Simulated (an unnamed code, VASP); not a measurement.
# How long does r²SCAN take for NaLaF4?

The system is a crystal of composition NaLaF4. A relaxation of cell and atoms at the r²SCAN+rVV10 level (6 atoms, 6×6×6 k mesh) finished in 1.7 min in the unnamed code, on 2 threads of an Arm Neoverse V1.

Starting cell: 6 atoms, space group R-3m, edges of 6.771, 6.771 and 6.770 Å, angles of 144.5°, 144.5° and 35.5°, 15.60 Å³ per atom. Relaxation of cell and atoms, computed with the unnamed code. Settings: plane waves to 500 eV with PAW; a 6×6×6 k mesh; no spin polarisation. r²SCAN+rVV10 took 1.7 min on 2 threads of an Arm Neoverse V1. Result: relaxed volume 15.28 Å³/atom, gap 6.77 eV.

The cell is the same as at the start above. Single point with forces, stress and fields on a grid, run with VASP 6.6.1. Settings: plane waves to 600 eV with PAW (F, La, Na_pv); an 8×8×4 k mesh; no spin polarisation; PBEsol. Result: gap 6.29 eV, pressure −0.4 GPa, largest force 0.010 eV/Å.

The r²SCAN+rVV10 run was launched with `dft run input.yaml --threads 2 --pin off --max-ram 2211MiB --backend cpu --events-out ev --progress --plain --runs-dir out`.

Times are wall-clock times, each measured once on a host shared with other jobs, which makes it rough. The times of the unnamed code are those of a development build of December 2026. Gaps are read on the k mesh, which can miss the band edges. Results belong to these settings; their convergence is not shown here.
